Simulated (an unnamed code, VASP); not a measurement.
# What r²SCAN cost for BaIrO3

The system is a crystal of composition BaIrO3. A relaxation of cell and atoms at the r²SCAN level (5 atoms, 6×6×6 k mesh) needed 54 s in the unnamed code, on 1 thread of an Intel Xeon 6975P-C (Granite Rapids).

Starting cell: 5 atoms, space group P4mm, edges of 3.886, 3.886 and 4.022 Å, angles of 90°, 12.15 Å³ per atom. Relaxation of cell and atoms, run with the unnamed code. Settings: plane waves to 500 eV with PAW; a 6×6×6 k mesh; no spin polarisation. r²SCAN took 54 s on 1 thread of an Intel Xeon 6975P-C (Granite Rapids). Result: relaxed volume 13.07 Å³/atom, no gap.

Starting cell: 5 atoms, space group P4mm, edges of 3.869, 3.869 and 3.956 Å, angles of 90°, 11.84 Å³ per atom. Relaxation of cell and atoms, computed with VASP 6.6.1. Settings: plane waves to 600 eV with PAW (Ba_sv, Ir, O); a 6×6×6 k mesh; no spin polarisation; PBEsol. Result: relaxed volume 13.01 Å³/atom, no gap.

A busy host probably lengthened the run of PBEsol.

The r²SCAN run was launched with `dft run input.yaml --threads 1 --pin off --max-ram 2560MiB --backend cpu --events-out ev --progress --plain --runs-dir out`.

Times are wall-clock times, each measured once on a shared host, where other jobs can slow it. The unnamed code was a development build of December 2026, and later builds may differ in speed. The results hold for the settings shown, and need not be converged.
